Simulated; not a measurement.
How long does HSE06 take for CuSi47C48?

The system is a supercell of composition CuSi47C48 with a charge of −1 per cell. A run at the HSE06 level (96 atoms, 1×1×1 shifted k mesh) finished in 36 s, on one NVIDIA GB200 GPU and 8 threads of an Arm Neoverse V2. Every run below took under a minute.

Cell: 96 atoms, edges of 9.234, 10.663 and 10.076 Å, angles of 90°, 10.33 Å³ per atom. Single points with forces, populations and analysis of states, run with an electronic-structure code. Settings: a 1×1×1 shifted k mesh; spin-polarised; symmetry off. Each one ran with one NVIDIA GB200 GPU and 8 threads of an Arm Neoverse V2.

Method  Basis        Gap (eV)  Largest force (eV/Å)  Net moment (μB)  Wall time
r²SCAN  PAW, 500 eV  0.33      0.196                 2.00             6.7 s
HSE06   PAW, 420 eV  –         0.264                 –                36 s

No cost ratio is given, since the runs differ in settings. At one k point in this cell, the results of HSE06 may be off.

The HSE06 run was launched with:
    dft run in.yaml --threads 8 --pin off --max-ram 118750MiB --runs-dir r --events-out ev --progress --plain --backend cuda --devices 0, --max-vram 170GiB

Times are wall-clock times, each measured once on a host shared with other jobs, which makes it rough. Other jobs may have used the GPU too. The times of the program are those of a development build of December 2026. With spin, its times can include a search for a lower state. Gaps lie between the cell's highest filled and lowest empty level on the k mesh. The results hold for the settings shown, and need not be converged.
